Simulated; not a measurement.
How long does CCSD(T) take for Cu3H6?

Cu3H6 has 9 atoms, and is taken here with a charge of −1 and with spin multiplicity 1. A run at the CCSD(T)/def2-SVPD level (150 basis functions) took 34 s, on 4 threads of an Arm Neoverse V1, building on an earlier run. Every run below took under a minute.

Neighbour distances: Cu–Cu 2.47 Å, Cu–H 1.51 to 1.71 Å. Single points, computed with an electronic-structure code. Settings: no search from other starts. Hardware for each run: 4 threads of an Arm Neoverse V1.

Method        Basis                       Energy (hartree)  Correlation energy (hartree)  HOMO–LUMO gap (eV)  Wall time  Notes
PBE-D4        def2-TZVPD (198 functions)  −4924.50575       –                             2.20                3.6 s      started from an earlier run
revPBE-D4     def2-TZVPD (198 functions)  −4924.95857       –                             2.20                3.6 s      started from an earlier run
B97M-V        def2-TZVPD (198 functions)  −4924.22053       –                             2.30                15 s       started from an earlier run
r²SCAN-D4     def2-TZVPD (198 functions)  −4925.20232       –                             2.36                8.5 s      started from an earlier run
HF            6-31G (93 functions)        −4919.23273       –                             9.04                0.95 s
B3LYP-D4      def2-TZVPD (198 functions)  −4925.38425       –                             3.59                6.5 s      started from an earlier run
CAM-B3LYP-D4  def2-TZVPD (198 functions)  −4925.51861       –                             6.14                7.5 s      started from an earlier run
r²SCAN0-D4    def2-TZVPD (198 functions)  −4925.00328       –                             4.07                12 s       started from an earlier run
PBE-QIDH      def2-TZVPD (198 functions)  −4923.59793       –                             –                   9.0 s      27 frozen orbitals; started from an earlier run
MP2           def2-TZVPD (198 functions)  −4921.69161       −1.54346                      –                   6.5 s      27 frozen orbitals; started from an earlier run
RPA@PBE       def2-TZVPD (198 functions)  −4921.94954       −1.95304                      –                   8.0 s      27 frozen orbitals; started from an earlier run
CCSD(T)       def2-SVPD (150 functions)   −4920.61552       −1.14427                      –                   34 s       27 frozen orbitals; started from an earlier run

No ratio to PBE-D4/def2-TZVPD is drawn for the higher levels, because of different settings or a start from an earlier run.

The CCSD(T)/def2-SVPD run was launched with:
    dft run in.yaml --threads 4 --pin off --events-out ev --progress --plain --max-ram 3916MiB

Times are wall-clock times, each measured once on a host shared with other jobs, which makes it rough. The times of the program are those of a development build of December 2026. Results belong to these settings; their convergence is not shown here.
